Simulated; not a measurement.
# What PBE and CCSD(T) cost for CH4AlB

CH4AlB has 7 atoms, and is taken here as neutral and with spin multiplicity 1. A run at the CCSD(T)/def2-TZVPP level (160 basis functions) finished in 9.5 s, on 2 threads of an Arm Neoverse V2. Every run below took under ten seconds.

Neighbour distances include: Al–C 1.94 Å, Al–B 2.49 Å, B–C 1.35 Å, Al–H 1.58 to 1.59 Å. Single points, run with an electronic-structure code. Settings: def2-TZVPP (160 functions). Hardware for each run: 2 threads of an Arm Neoverse V2.

| Method | Energy (hartree) | Correlation energy (hartree) | HOMO–LUMO gap (eV) | Wall time | Notes |
| --- | --- | --- | --- | --- | --- |
| PBE-D4 | −307.51821 | – | – | 1.1 s |  |
| r²SCAN-D4 | −307.68546 | – | – | 2.6 s |  |
| B3LYP-D4 | −307.79845 | – | – | 1.5 s |  |
| PBE0-D4 | −307.55319 | – | 6.33 | 1.4 s |  |
| ωB97M-V | −307.70159 | – | – | 5.0 s |  |
| CCSD(T) | −307.15848 | −0.38939 | – | 9.5 s | 7 frozen orbitals |

With matching settings and hardware, r²SCAN-D4 took about 2.3 times as long as PBE-D4, ωB97M-V about 4.6 times and CCSD(T) about 8.6 times.

The CCSD(T) run was launched with `dft run in.yaml --threads 2 --pin off --events-out ev --progress --plain --max-ram 4352MiB`.

Times are wall-clock times, each measured once on a host shared with other jobs, which makes it rough. The times of the program are those of a development build of December 2026. Unless noted, its times include a search for a lower state from other starts. Results belong to these settings; their convergence is not shown here.
